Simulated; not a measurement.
The cost of calculations on Li4Si4

Li4Si4 has 8 atoms, and is taken here with a charge of −1 and with spin multiplicity 2. A run at the CCSD(T)/def2-SVPD level (144 basis functions) took 56 s, on 4 threads of an Arm Neoverse V2, building on an earlier run. Every run below took under five minutes.

Neighbour distances: Si–Si 2.19 to 2.47 Å, Li–Si 2.43 to 2.63 Å, Li–Li 3.01 Å. Single points, computed with an electronic-structure code. Settings: unrestricted; no search from other starts. Each one ran with 4 threads of an Arm Neoverse V2.

Method     Basis                       Energy (hartree)  Correlation energy (hartree)  Wall time  Notes
PBE-D4     def2-TZVPD (240 functions)  −1187.47626       –                             7.5 s      started from an earlier run; also forces
r²SCAN-D4  def2-TZVPD (240 functions)  −1188.00733       –                             36 s       started from an earlier run
HF         STO-3G (56 functions)       −1171.75604       –                             0.55 s
B3LYP-D4   def2-TZVPD (240 functions)  −1188.22436       –                             14 s       started from an earlier run
PBE0-D4    def2-TZVPD (240 functions)  −1187.57447       –                             16 s       started from an earlier run
ωB97M-V    def2-TZVPD (240 functions)  −1187.98614       –                             1.8 min    started from an earlier run
MP2        def2-TZVPD (240 functions)  −1186.11656       −0.58119                      7.5 s      20 frozen orbitals; started from an earlier run
CCSD(T)    def2-SVPD (144 functions)   −1185.62819       −0.50203                      56 s       20 frozen orbitals; started from an earlier run

No ratio to PBE-D4/def2-TZVPD is drawn for the higher levels, since the runs differ in settings. The highest filled level lies above zero in at least one run, where the extra charge is then held only by the finite basis. ⟨S²⟩ of the unrestricted determinant reaches 2.54, against 0.75 for a pure spin state. The T1 diagnostic reaches 0.081, so coupled cluster is less dependable here than usual.

The CCSD(T)/def2-SVPD run was launched with:
    dft run in.yaml --threads 4 --pin off --events-out ev --progress --plain --max-ram 4787MiB

Each time is the wall time of a single run on a shared host, where other jobs can slow it. The program was a development build of December 2026, and later builds may differ in speed. The results hold for the settings shown, and need not be converged.
